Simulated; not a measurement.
# What HF and r²SCAN cost for C4H4ClNS

C4H4ClNS (SMILES Nc1ccsc1Cl) has 11 atoms, and is taken here as neutral and with spin multiplicity 1. A run at the r²SCAN-D4/def2-SVP level (126 basis functions) needed 2.1 s, on 2 threads of an Intel Xeon at 2.7 GHz. Every run below took under ten seconds.

Neighbour distances include: C–Cl 1.72 Å, C–S 1.72 to 1.74 Å, C–N 1.38 Å, C–C 1.35 to 1.42 Å. Single points, computed with an electronic-structure code. Each run used 2 threads of an Intel Xeon at 2.7 GHz.
- r²SCAN-D4 (def2-SVP, 126 functions; no search from other starts): 2.1 s; energy −1067.36569 hartree
- HF (STO-3G, 47 functions): 0.50 s; energy −1053.40559 hartree

No ratio is drawn from the two times, since the runs differ in settings.

The r²SCAN-D4/def2-SVP run was launched with `dft run input.yaml --threads 2 --pin off --max-ram 4350MiB --events-out events.jsonl --progress --plain --runs-dir runs`.

Each time is the wall time of a single run on a shared host, where other jobs can slow it. The times of the program are those of a development build of December 2026. Unless noted, its times include a search for a lower state from other starts. Results belong to these settings; their convergence is not shown here.
